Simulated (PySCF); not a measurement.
# C5H8ClNSi: results and run times by method

C5H8ClNSi (SMILES N#CC1C[SiH2]CC1Cl) has 16 atoms, and is taken here as neutral and with spin multiplicity 1. A run at the PBE0/def2-TZVP level (308 basis functions) took 86 s in PySCF, on 1 thread of an Intel Xeon at 2.5 GHz. Every run below took under five minutes.

Neighbour distances include: C–Cl 1.80 Å, Si–C 1.91 Å, C–N 1.16 Å, C–C 1.46 to 1.54 Å. NMR calculation, run with PySCF 2.14.0 (with in-house routines). Settings: pcSseg-1 (190 functions); density fitting; continuum solvent, chloroform. WP04 took 80 s on 1 thread of an Intel Xeon at 2.5 GHz. Result: mean C shielding 117.0 ppm, mean H shielding 29.03 ppm, HOMO–LUMO gap 7.90 eV.

The geometry is the same as above. Single point, run with PySCF 2.14.0 (with in-house routines). Settings: def2-TZVP (308 functions); density fitting; continuum solvent, chloroform. PBE0 took 86 s on 1 thread of an Intel Xeon at 2.5 GHz. Result: energy −999.33357 hartree, HOMO–LUMO gap 8.78 eV, dipole 5.79 D.

Times are wall-clock times, each measured once on a shared host, where other jobs can slow it. Results belong to these settings; their convergence is not shown here.
